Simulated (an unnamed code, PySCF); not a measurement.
CH5ClNSi at 14 levels of theory: results, times and hardware

CH5ClNSi (SMILES C[N][SiH2]Cl) has 9 atoms, and is taken here as neutral and with spin multiplicity 2. A run at the CCSD(T)/def2-TZVPP level (216 basis functions) finished in 9.0 s in the unnamed code, on one NVIDIA H100 GPU and 2 threads of an AMD EPYC 7R13 (Zen 3).

Neighbour distances include: Si–Cl 2.04 Å, Si–N 1.73 Å, C–N 1.42 Å, Si–H 1.49 Å. Single points, run with the unnamed code. Settings: unrestricted.

Method      Basis                        Energy (hartree)  Correlation energy (hartree)  Dipole (D)  Wall time  Hardware                                            Notes
BLYP-D4     def2-TZVPP (216 functions)   −845.58448        –                             –           4.4 s      2 threads, AMD EPYC 7R13 (Zen 3)
revPBE-D4   def2-TZVPP (216 functions)   −845.46190        –                             –           4.6 s      2 threads, AMD EPYC 7R13 (Zen 3)
B97M-V      def2-TZVPP (216 functions)   −845.41659        –                             –           17 s       2 threads, AMD EPYC 7R13 (Zen 3)
r²SCAN-D4   def2-TZVPP (216 functions)   −845.50942        –                             2.62        9.5 s      2 threads, AMD EPYC 7R13 (Zen 3)                    also forces
HSE06-D4    def2-TZVPP (216 functions)   −845.21524        –                             –           9.0 s      2 threads, AMD EPYC 7R13 (Zen 3)
PBE0-D4     def2-TZVPP (216 functions)   −845.23534        –                             –           9.0 s      2 threads, AMD EPYC 7R13 (Zen 3)
r²SCAN0-D4  def2-TZVPP (216 functions)   −845.49330        –                             –           13 s       2 threads, AMD EPYC 7R13 (Zen 3)
B2PLYP      def2-TZVPP (216 functions)   −845.28330        –                             –           13 s       2 threads, AMD EPYC 7R13 (Zen 3)                    12 frozen orbitals
MP2         cc-pV(Q+d)Z (388 functions)  −844.47815        −0.70626                      –           4.0 s      1 × NVIDIA H100 + 2 threads, AMD EPYC 7R13 (Zen 3)  12 frozen orbitals
RPA@PBE     def2-TZVPP (216 functions)   −844.82943        −1.14078                      –           13 s       2 threads, AMD EPYC 7R13 (Zen 3)                    12 frozen orbitals
CCSD(T)     def2-TZVPP (216 functions)   −844.48374        −0.73677                      –           9.0 s      1 × NVIDIA H100 + 2 threads, AMD EPYC 7R13 (Zen 3)  12 frozen orbitals

No ratio to BLYP-D4/def2-TZVPP is drawn for the higher levels, because of different hardware or settings or searches for a lower state.

Neighbour distances include: Si–Cl 2.04 Å, Si–N 1.73 Å, C–N 1.42 Å, Si–H 1.49 Å. Single points, computed with PySCF 2.14.0. Settings: unrestricted. Each run used 1 thread of an Intel Xeon Platinum 8488C (Sapphire Rapids).

Method  Basis                    Energy (hartree)  Correlation energy (hartree)  Dipole (D)  Notes
HF      def2-SVP (89 functions)  −843.36947        –                             2.91        also forces
PBE0    def2-SVP (89 functions)  −844.85403        –                             2.79        also forces
MP2     def2-SVP (89 functions)  −843.87154        −0.50207                      –           12 frozen orbitals; also forces
CCSD    pcseg-1 (89 functions)   −844.14714        −0.55105                      –           12 frozen orbitals

The CCSD(T)/def2-TZVPP run was launched with:
    dft run in.yaml --threads 2 --pin off --events-out ev --progress --plain --max-ram 20480MiB --backend cuda --devices 0, --max-vram 18GiB

Each time is the wall time of a single run on a host shared with other jobs, which makes it rough. Other jobs may have used the GPU too. The times of the unnamed code are those of a development build of December 2026. Unless noted, its times include a search for a lower state from other starts. Results belong to these settings; their convergence is not shown here.
